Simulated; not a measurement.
# Timings for C4H2: HF and r²SCAN

C4H2 has 6 atoms, and is taken here with a charge of −1 and with spin multiplicity 2. A run at the r²SCAN-D4/def2-SVPD level (96 basis functions) needed 2.3 s, on 2 threads of an Arm Neoverse V2. Every run below took under ten seconds.

Neighbour distances: C–C 1.38 to 1.83 Å, C–H 1.09 Å. Single points, computed with an electronic-structure code. Settings: unrestricted. Each one ran with 2 threads of an Arm Neoverse V2.

| Method | Basis | Energy (hartree) | Wall time | Notes |
| --- | --- | --- | --- | --- |
| r²SCAN-D4 | def2-SVPD (96 functions) | −153.19943 | 2.3 s | no search from other starts |
| HF | STO-3G (22 functions) | −150.32515 | 0.24 s |  |

No cost ratio is given, since the runs differ in settings. ⟨S²⟩ of the unrestricted determinant reaches 1.24, against 0.75 for a pure spin state.

The r²SCAN-D4/def2-SVPD run was launched with `dft run input.yaml --threads 2 --pin off --max-ram 4350MiB --events-out events.jsonl --progress --plain --runs-dir runs`.

Times are wall-clock times, each measured once on a shared host, where other jobs can slow it. The program was a development build of December 2026, and later builds may differ in speed. Unless noted, its times include a search for a lower state from other starts. Results belong to these settings; their convergence is not shown here.
